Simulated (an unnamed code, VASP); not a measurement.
# H: results and run times by method

The system is a crystal of composition H. A run at the HSE06 level (2 atoms, 5×5×1 k mesh) took 48 s in VASP, with 1 MPI rank on an Intel Xeon Platinum 8375C (Ice Lake).

Cell: 2 atoms, space group Cmcm, edges of 2.440, 3.029 and 11.482 Å, angles of 90°, 90° and 113.8°, 38.85 Å³ per atom. Single points with forces, stress and fields on a grid, run with VASP 6.6.1. Settings: no spin polarisation.
- PBE (plane waves to 500 eV with PAW (H); 8×8×2 shifted mesh; symmetry off): 29 s with 1 MPI rank on an Intel Xeon Platinum 8259CL (Cascade Lake); no gap, pressure −3.4 GPa
- HSE06 (plane waves to 520 eV with PAW (H); 5×5×1 mesh): 48 s with 1 MPI rank on an Intel Xeon Platinum 8375C (Ice Lake); no gap, pressure −4.0 GPa

No cost ratio is given, since the runs differ in hardware and settings. The time of HSE06 includes a first step with PBE, which took 6.3 s.

Another cell: 4 atoms, space group Cmcm, edges of 3.768, 3.768 and 5.216 Å, angles of 90°, 90° and 118.1°, 16.34 Å³ per atom. Single points with analysis of states, computed with the unnamed code. Settings: an 8×8×6 k mesh; no spin polarisation; started from an earlier run. Hardware for each run: 1 thread of an Intel Xeon at 2.5 GHz (Skylake/Cascade Lake).
- PBE (plane waves to 420 eV with PAW): gap 9.17 eV
- r²SCAN (plane waves to 500 eV with PAW): gap 10.03 eV

Each step of the HSE06 run was launched with `mpirun -np 1 vasp_std > vasp.out`.

Times are wall-clock times, each measured once on a host shared with other jobs, which makes it rough. The unnamed code was a development build of December 2026. Gaps are read on the k mesh, which can miss the band edges. The 5×5×1 mesh is coarse, and a denser one would cost more. Results belong to these settings; their convergence is not shown here.
